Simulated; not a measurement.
# InSiNH6: results and run times by method

InSiNH6 (SMILES [SiH3][NH][InH2]) has 9 atoms, and is taken here as neutral and with spin multiplicity 3, which need not be its ground state. A run at the PBE0/def2-TZVPD level (190 basis functions) finished in 25 s, on 2 threads of an Arm Neoverse V2.

Neighbour distances include: In–N 2.05 Å, Si–N 1.73 Å, In–H 1.72 Å, Si–H 1.50 Å. Single point, run with an electronic-structure code. Settings: def2-TZVPD (190 functions); unrestricted; core potential. PBE0 took 25 s on 2 threads of an Arm Neoverse V2. Result: energy −537.66695 hartree.

Another geometry was used too. Neighbour distances include: In–N 2.03 Å, Si–N 1.73 Å, In–H 1.71 to 1.72 Å, Si–H 1.47 to 1.48 Å. Single point, computed with an electronic-structure code. Settings: def2-SVP (88 functions); unrestricted; no search from other starts; core potential. r²SCAN-D4 took 4.8 s on 2 threads of an Arm Neoverse V2. Result: energy −537.69108 hartree.

The PBE0/def2-TZVPD run was launched with `dft run input.yaml --threads 2 --pin off --max-ram 4350MiB --events-out events.jsonl --progress --plain --runs-dir runs`.

Times are wall-clock times, each measured once on a shared host, where other jobs can slow it. The program was a development build of December 2026, and later builds may differ in speed. Unless noted, its times include a search for a lower state from other starts. Results belong to these settings; their convergence is not shown here.
